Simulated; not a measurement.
# V4Os: results and run times by method

The system is a crystal of composition V4Os. A run at the r²SCAN level (5 atoms, 14×14×14 k mesh) needed 2.2 min, on 1 thread of an Arm Neoverse V2. Every run below took under ten minutes.

Cell: 5 atoms, space group Fmmm, edges of 10.529, 10.408 and 2.665 Å, angles of 85.3°, 80.1° and 14.6°, 13.67 Å³ per atom. Single points with forces and stress, computed with an electronic-structure code. Settings: a 14×14×14 k mesh. Each run used 1 thread of an Arm Neoverse V2.
- PBE (plane waves to 420 eV with PAW; no spin polarisation; also populations and fields on a grid): 85 s; no gap, pressure −0.9 GPa, largest force 0.030 eV/Å
- PBEsol (plane waves to 420 eV with PAW; spin-polarised; also populations): 5.0 min; no gap, pressure −8.7 GPa, largest force 0.104 eV/Å
- r²SCAN (plane waves to 500 eV with PAW; no spin polarisation): 2.2 min; no gap, pressure −4.7 GPa, largest force 0.142 eV/Å

No ratio to PBE is drawn for r²SCAN, since the runs differ in settings.

The r²SCAN run was launched with `dft run input.yaml --threads 1 --pin off --max-ram 2560MiB --backend cpu --events-out ev --progress --plain --runs-dir out`.

Times are wall-clock times, each measured once on a shared host, where other jobs can slow it. The times of the program are those of a development build of December 2026. With spin, its times can include a search for a lower state. Some runs may not have reached the lowest state. Results belong to these settings; their convergence is not shown here.
